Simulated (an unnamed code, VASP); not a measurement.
# The cost of calculations on Li2SiS3

The system is a crystal of composition Li2SiS3. A relaxation of cell and atoms at the r²SCAN+rVV10 level (6 atoms, 6×6×4 k mesh) finished in 70 min in VASP, with 1 MPI rank on an AMD EPYC (Zen 5).

Starting cell: 6 atoms, space group P-4m2, edges of 3.462, 3.462 and 7.654 Å, angles of 90°, 15.29 Å³ per atom. Relaxation of cell and atoms, computed with VASP 6.6.1. Settings: plane waves to 830 eV with PAW (Li_sv, S, Si); a 6×6×4 k mesh; no spin polarisation. r²SCAN+rVV10 took 70 min with 1 MPI rank on an AMD EPYC (Zen 5). Result: relaxed volume 15.72 Å³/atom, no gap.

The time of r²SCAN+rVV10 includes a first relaxation with PBE, which took 5.0 min.

Starting cell: 6 atoms, space group P-4m2, edges of 3.764, 3.764 and 8.256 Å, angles of 90°, 19.49 Å³ per atom. Relaxation of cell and atoms, run with the unnamed code. Settings: plane waves to 420 eV with PAW; a 6×6×4 k mesh; no spin polarisation; PBEsol. Result: relaxed volume 15.29 Å³/atom, no gap.

Each step of the r²SCAN+rVV10 run was launched with `mpirun -np 1 vasp_std > vasp.out`.

Times are wall-clock times, each measured once on a host shared with other jobs, which makes it rough. The results hold for the settings shown, and need not be converged.
